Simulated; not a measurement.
How long does HSE06 take for Zr8CoO16?

The system is a supercell of composition Zr8CoO16 with a charge of +1 per cell. A run at the HSE06 level (25 atoms, 1×1×1 shifted k mesh) needed 25 s, on one NVIDIA H100 GPU and 2 threads of an AMD EPYC 7R13 (Zen 3), building on an earlier run.

Cell: 25 atoms, edges of 7.357 Å, angles of 121°, 121° and 88.2°, 11.08 Å³ per atom. Single points with forces, run with an electronic-structure code. Settings: a 1×1×1 shifted k mesh; no spin polarisation. Each run used one NVIDIA H100 GPU and 2 threads of an AMD EPYC 7R13 (Zen 3).

Method  Basis        Gap (eV)  Largest force (eV/Å)  Wall time  Notes
PBE     PAW, 550 eV  1.12      0.019                 6.7 s
r²SCAN  PAW, 500 eV  1.55      0.232                 7.1 s
HSE06   PAW, 420 eV  3.38      0.301                 25 s       started from an earlier run; also populations and analysis of states

No ratio to PBE is drawn for r²SCAN or HSE06, since the runs differ in settings.

Each time is the wall time of a single run on a shared host, where other jobs can slow it. Other jobs may have used the GPU too. The times of the program are those of a development build of December 2026. Gaps lie between the cell's highest filled and lowest empty level on the k mesh. The 1×1×1 mesh is coarse, and a denser one would cost more. The results hold for the settings shown, and need not be converged.
